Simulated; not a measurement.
# What PBE and PBE0 cost for C4H12Br2N2Ti

C4H12Br2N2Ti has 21 atoms, and is taken here as neutral and with spin multiplicity 3, which need not be its ground state. A run at the PBE0-D4/def2-TZVP level (399 basis functions) needed 5.7 min, on 4 threads of an Arm Neoverse V1. Every run below took under ten minutes.

Neighbour distances include: Ti–Br 2.38 to 2.40 Å, Ti–N 1.84 Å, Ti–C 2.75 to 2.80 Å, C–N 1.44 to 1.45 Å. Single points, computed with an electronic-structure code. Settings: def2-TZVP (399 functions); unrestricted; no search from other starts. Hardware for each run: 4 threads of an Arm Neoverse V1.
- PBE-D4 (started from an earlier run): 38 s; energy −6265.80315 hartree
- r²SCAN-D4 (started from an earlier run): 87 s; energy −6266.92066 hartree
- PBE0-D4: 5.7 min; energy −6266.01854 hartree

No ratio to PBE-D4 is drawn for r²SCAN-D4 or PBE0-D4, because of different settings or a start from an earlier run.

The PBE0-D4 run was launched with `dft run in.yaml --threads 4 --pin off --events-out ev --progress --plain --max-ram 6963MiB`.

Times are wall-clock times, each measured once on a shared host, where other jobs can slow it. The program was a development build of December 2026, and later builds may differ in speed. Results belong to these settings; their convergence is not shown here.
